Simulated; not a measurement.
# PbSn2: results and run times by method

The system is a crystal of composition PbSn2. A run at the r²SCAN level (3 atoms, 6×6×12 k mesh) needed 6.8 s, on 1 thread of an AMD EPYC 9R45 (Zen 5).

Cell: 3 atoms, space group P6/mmm, edges of 5.551, 5.551 and 3.273 Å, angles of 90°, 90° and 120°, 29.12 Å³ per atom. Single points with forces and stress, computed with an electronic-structure code. Settings: a 6×6×12 k mesh; no spin polarisation. Hardware for each run: 1 thread of an AMD EPYC 9R45 (Zen 5).

| Method | Basis | Gap (eV) | Pressure (GPa) | Wall time | Notes |
| --- | --- | --- | --- | --- | --- |
| PBE | PAW, 420 eV | none | 0.0 | 20 s | also bands on a path, DOS, Bader charges, populations and fields on a grid |
| r²SCAN | PAW, 500 eV | none | −1.2 | 6.8 s |  |

No cost ratio is given, since the runs differ in settings.

The r²SCAN run was launched with `dft run input.yaml --threads 1 --pin off --max-ram 2560MiB --backend cpu --events-out ev --progress --plain --runs-dir out`.

Each time is the wall time of a single run on a shared host, where other jobs can slow it. The program was a development build of December 2026, and later builds may differ in speed. The results hold for the settings shown, and need not be converged.
